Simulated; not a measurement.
# What HF and r²SCAN cost for CuSi2H3Cl

CuSi2H3Cl (SMILES Cl[SiH+][SiH2][Cu]) has 7 atoms, and is taken here with a charge of +1 and with spin multiplicity 1. A run at the r²SCAN-D4/def2-SVP level (100 basis functions) took 2.0 s, on 1 thread of an Intel Xeon 6975P-C (Granite Rapids). Every run below took under ten seconds.

Neighbour distances: Cu–Si 2.29 Å, Si–Cl 1.97 Å, Si–Si 2.40 Å, Si–H 1.47 to 1.49 Å. Single points, run with an electronic-structure code. Each one ran with 1 thread of an Intel Xeon 6975P-C (Granite Rapids).

| Method | Basis | Energy (hartree) | HOMO–LUMO gap (eV) | Wall time | Notes |
| --- | --- | --- | --- | --- | --- |
| r²SCAN-D4 | def2-SVP (100 functions) | −2680.59699 | 1.98 | 2.0 s | no search from other starts |
| HF | STO-3G (48 functions) | −2647.66778 | – | 3.9 s |  |

No cost ratio is given, since the runs differ in settings.

The r²SCAN-D4/def2-SVP run was launched with `dft run input.yaml --threads 1 --pin off --max-ram 2610MiB --events-out events.jsonl --progress --plain --runs-dir runs`.

Each time is the wall time of a single run on a shared host, where other jobs can slow it. The times of the program are those of a development build of December 2026. Unless noted, its times include a search for a lower state from other starts. The results hold for the settings shown, and need not be converged.
